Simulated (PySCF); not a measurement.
# How long does B3LYP take for C3H3Cl2Ga?

C3H3Cl2Ga (SMILES [Cl][Ga]([Cl])[C]1=CC1) has 9 atoms, and is taken here as neutral and with spin multiplicity 1. A TDDFT calculation at the B3LYP/def2-SVPD level (176 basis functions) took 44 s in PySCF, on 1 thread of an Arm Neoverse N1.

Neighbour distances: Ga–Cl 2.09 Å, Ga–C 1.99 Å, C–C 1.31 to 1.52 Å, C–H 1.06 to 1.08 Å. TDDFT calculation with polarisability and fields on a grid, computed with PySCF 2.14.0 (with in-house routines). Settings: def2-SVPD (176 functions); density fitting. B3LYP (8 singlets and 3 triplets) took 44 s on 1 thread of an Arm Neoverse N1. Result: lowest singlet excitation 4.71 eV, HOMO–LUMO gap 5.30 eV.

The geometry is the same as above. NMR calculation with field gradients and fields on a grid, run with PySCF 2.14.0 (with in-house routines). Settings: pcSseg-1 (155 functions); density fitting. PBE0 took 21 s on 1 thread of an Arm Neoverse V2. Result: mean C shielding 90.3 ppm, mean H shielding 27.98 ppm, HOMO–LUMO gap 5.74 eV.

Times are wall-clock times, each measured once on a host shared with other jobs, which makes it rough. The results hold for the settings shown, and need not be converged.
